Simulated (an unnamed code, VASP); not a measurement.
# LaCuSe2: results and run times by method

The system is a crystal of composition LaCuSe2. A run at the HSE06 level (4 atoms, 4×4×4 k mesh) finished in 2.7 min in the unnamed code, on 2 threads of an Arm Neoverse V1.

Cell: 4 atoms, space group P4/mmm, edges of 4.201, 4.201 and 5.765 Å, angles of 90°, 25.43 Å³ per atom. Single points with forces and stress, run with the unnamed code. Settings: no spin polarisation. Hardware for each run: 2 threads of an Arm Neoverse V1.

| Method | Basis | k mesh | Gap (eV) | Pressure (GPa) | Wall time | Notes |
| --- | --- | --- | --- | --- | --- | --- |
| PBE | PAW, 420 eV | 6×6×4 | none | 0.4 | 7.3 s | also bands on a path |
| r²SCAN | PAW, 500 eV | 6×6×4 | none | 0.0 | 14 s | also bands on a path and fields on a grid |
| HSE06 | PAW, 420 eV | 4×4×4 | 0.10 | 0.6 | 2.7 min | also bands on a path |
| PBE0 | PAW, 420 eV | 4×4×4 | 0.77 | 0.6 | 1.7 min |  |

No ratio to PBE is drawn for r²SCAN, HSE06 or PBE0, since the runs differ in settings.

The starting cell is the same as above. Relaxation of cell and atoms, run with VASP 6.6.1. Settings: plane waves to 600 eV with PAW (Cu, La, Se); a 4×4×4 k mesh; no spin polarisation. HSE06 result: relaxed volume 25.65 Å³/atom, gap 0.21 eV.

HSE06 includes a first relaxation with PBE.

Starting cell: 4 atoms, space group P4/mmm, edges of 4.210, 4.210 and 5.777 Å, angles of 90°, 25.60 Å³ per atom. Relaxations of cell and atoms, run with the unnamed code. Settings: a 6×6×4 k mesh; no spin polarisation. Hardware for each run: 2 threads of an Arm Neoverse V1.

| Method | Basis | Relaxed volume (Å³/atom) | Gap (eV) | Wall time | Notes |
| --- | --- | --- | --- | --- | --- |
| LDA | PAW, 420 eV | 23.68 | none | 25 s | also fields on a grid |
| r²SCAN | PAW, 500 eV | 25.43 | none | 35 s |  |

The HSE06 (unnamed code) run was launched with `dft run input.yaml --threads 2 --pin off --max-ram 2211MiB --backend cpu --events-out ev --progress --plain --runs-dir out`.

Each time is the wall time of a single run on a host shared with other jobs, which makes it rough. The times of the unnamed code are those of a development build of December 2026. Gaps are read on the k mesh, which can miss the band edges. The results hold for the settings shown, and need not be converged.
